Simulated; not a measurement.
How long does CCSD(T) take for C2H2AlCl?

C2H2AlCl has 6 atoms, and is taken here with a charge of +1 and with spin multiplicity 2. A run at the CCSD(T)/def2-TZVPP level (174 basis functions) needed 2.3 min, on 2 threads of an Arm Neoverse V1. Every run below took under five minutes.

Neighbour distances include: C–Cl 1.72 Å, Al–C 1.86 Å, C–C 1.36 Å, Al–H 1.57 Å. Single points, computed with an electronic-structure code. Settings: unrestricted. Each one ran with 2 threads of an Arm Neoverse V1.

Method     Basis                       Energy (hartree)  Correlation energy (hartree)  Wall time  Notes
PBE-D4     def2-TZVPP (174 functions)  −779.26791        –                             6.5 s
r²SCAN-D4  def2-TZVPP (174 functions)  −779.58119        –                             16 s
B3LYP-D4   def2-TZVPP (174 functions)  −779.72494        –                             9.5 s
PBE0-D4    def2-TZVPP (174 functions)  −779.32261        –                             11 s
ωB97M-V    def2-TZVPP (174 functions)  −779.60771        –                             49 s
B2PLYP     def2-TZVPP (174 functions)  −779.36464        –                             22 s       12 frozen orbitals
MP2        def2-QZVPP (314 functions)  −778.57182        −0.57649                      1.7 min    12 frozen orbitals
CCSD(T)    def2-TZVPP (174 functions)  −778.57670        −0.60436                      2.3 min    12 frozen orbitals

No ratio to PBE-D4/def2-TZVPP is drawn for the higher levels, because of different settings or searches for a lower state.

The CCSD(T)/def2-TZVPP run was launched with:
    dft run in.yaml --threads 2 --pin off --events-out ev --progress --plain --max-ram 4352MiB

Each time is the wall time of a single run on a host shared with other jobs, which makes it rough. The times of the program are those of a development build of December 2026. Unless noted, its times include a search for a lower state from other starts. The results hold for the settings shown, and need not be converged.
